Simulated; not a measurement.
# How long does r²SCAN take for C3H8ClSi?

C3H8ClSi (SMILES CCC[SiH]Cl) has 13 atoms, and is taken here as neutral and with spin multiplicity 2. A run at the r²SCAN-D4/def2-SVP level (118 basis functions) needed 4.2 s, on 2 threads of an Arm Neoverse V2. Every run below took under ten seconds.

Neighbour distances include: Si–Cl 2.04 Å, Si–C 1.90 Å, C–C 1.52 to 1.53 Å, Si–H 1.46 Å. Single points, run with an electronic-structure code. Settings: unrestricted. Hardware for each run: 2 threads of an Arm Neoverse V2.
- r²SCAN-D4 (def2-SVP, 118 functions; no search from other starts): 4.2 s; energy −868.38253 hartree
- HF (STO-3G, 41 functions): 0.22 s; energy −857.09640 hartree

No ratio is drawn from the two times, since the runs differ in settings.

The r²SCAN-D4/def2-SVP run was launched with `dft run input.yaml --threads 2 --pin off --max-ram 4350MiB --events-out events.jsonl --progress --plain --runs-dir runs`.

Times are wall-clock times, each measured once on a shared host, where other jobs can slow it. The times of the program are those of a development build of December 2026. Unless noted, its times include a search for a lower state from other starts. Results belong to these settings; their convergence is not shown here.
